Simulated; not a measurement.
# Si2SbF: results and run times by method

Si2SbF (SMILES F[Si][Si]#[Sb]) has 4 atoms, and is taken here as neutral and with spin multiplicity 1. A run at the CCSD(T)/def2-TZVPP level (165 basis functions) finished in 59 s, on 2 threads of an Intel Xeon at 2.7 GHz. Every run below took under a minute.

Neighbour distances: Si–Sb 2.31 Å, Si–Si 2.40 Å, Si–F 1.64 Å. Single points, computed with an electronic-structure code. Settings: core potential. Each one ran with 2 threads of an Intel Xeon at 2.7 GHz.
- PBE0 (def2-TZVPD, 182 functions; also forces): 6.0 s; energy −918.81171 hartree, HOMO–LUMO gap 2.69 eV, dipole 0.81 D
- CCSD(T) (def2-TZVPP, 165 functions; 15 frozen orbitals): 59 s; energy −917.44295 hartree, correlation energy −0.84129 hartree

No ratio is drawn from the two times, since the runs differ in settings.

Another geometry was used too. Neighbour distances: Si–Sb 2.35 Å, Si–Si 2.23 Å, Si–F 1.67 Å. Single point, run with an electronic-structure code. Settings: def2-SVP (76 functions); no search from other starts; core potential. r²SCAN-D4 took 1.3 s on 2 threads of an Intel Xeon at 2.7 GHz. Result: energy −918.79314 hartree.

The CCSD(T)/def2-TZVPP run was launched with `dft run input.yaml --threads 2 --pin off --max-ram 4350MiB --events-out events.jsonl --progress --plain --runs-dir runs`.

Each time is the wall time of a single run on a host shared with other jobs, which makes it rough. The times of the program are those of a development build of December 2026. Unless noted, its times include a search for a lower state from other starts. Results belong to these settings; their convergence is not shown here.
